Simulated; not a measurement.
# Ti32O65: results and run times by method

The system is a supercell of composition Ti32O65. A run at the HSE06 level (97 atoms, 1×1×1 k mesh) took 68 s, on 8 threads of an AMD EPYC 9R45 (Zen 5). Every run below took under five minutes.

Cell: 97 atoms, edges of 11.017, 11.017 and 13.134 Å, angles of 53.4°, 53.4° and 73.2°, 10.54 Å³ per atom. Single points with forces, computed with an electronic-structure code. Settings: no spin polarisation. Each run used 8 threads of an AMD EPYC 9R45 (Zen 5).

| Method | Basis | k mesh | Gap (eV) | Largest force (eV/Å) | Wall time |
| --- | --- | --- | --- | --- | --- |
| PBE | PAW (an earlier set), 420 eV | 1×1×1 shifted | 2.16 | 0.121 | 5.9 s |
| r²SCAN | PAW (an earlier set), 500 eV | 1×1×1 | 2.42 | 0.221 | 6.5 s |
| HSE06 | PAW (an earlier set), 420 eV | 1×1×1 | 3.59 | 0.729 | 68 s |

No ratio to PBE is drawn for r²SCAN or HSE06, since the runs differ in settings.

The HSE06 run was launched with `dft run input.yaml --threads 8 --pin off --max-ram 19783MiB --backend cpu --events-out ev --progress --plain --runs-dir out`.

Times are wall-clock times, each measured once on a shared host, where other jobs can slow it. The program was a development build of December 2026, and later builds may differ in speed. Gaps lie between the cell's highest filled and lowest empty level on the k mesh. The 1×1×1 mesh is coarse, and a denser one would cost more. The results hold for the settings shown, and need not be converged.
